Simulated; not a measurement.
# How long does HSE06 take for Ca5Mg3O8?

The system is a periodic cell of composition Ca5Mg3O8. A run at the HSE06 level (128 atoms, 1×1×1 k mesh) needed 44 s, on one NVIDIA GB200 GPU and 8 threads of an Arm Neoverse V2. Every run below took under a minute.

Cell: 128 atoms, space group P1, edges of 12.977 Å, angles of 60°, 12.07 Å³ per atom. Single point with forces, populations and analysis of states, computed with an electronic-structure code. Settings: plane waves to 420 eV with PAW; a 1×1×1 k mesh; no spin polarisation. HSE06 took 44 s on one NVIDIA GB200 GPU and 8 threads of an Arm Neoverse V2. Result: gap 5.87 eV, largest force 0.137 eV/Å.

Starting cell: 128 atoms, space group P1, edges of 12.890 Å, angles of 60°, 11.83 Å³ per atom. Relaxation of the atoms and part of the cell, run with an electronic-structure code. Further output: populations. Settings: plane waves to 420 eV with PAW; a 1×1×1 shifted k mesh; no spin polarisation. PBEsol took 7.7 s on one NVIDIA GB200 GPU and 8 threads of an Arm Neoverse V2. Result: relaxed volume 12.07 Å³/atom, gap 4.65 eV.

The HSE06 run was launched with `dft run in.yaml --threads 8 --pin off --max-ram 118750MiB --runs-dir r --events-out ev --progress --plain --backend cuda --devices 0, --max-vram 170GiB`.

Times are wall-clock times, each measured once on a shared host, where other jobs can slow it. Other jobs may have used the GPU too. The times of the program are those of a development build of December 2026. Gaps are read on the k mesh, which can miss the band edges. Results belong to these settings; their convergence is not shown here.
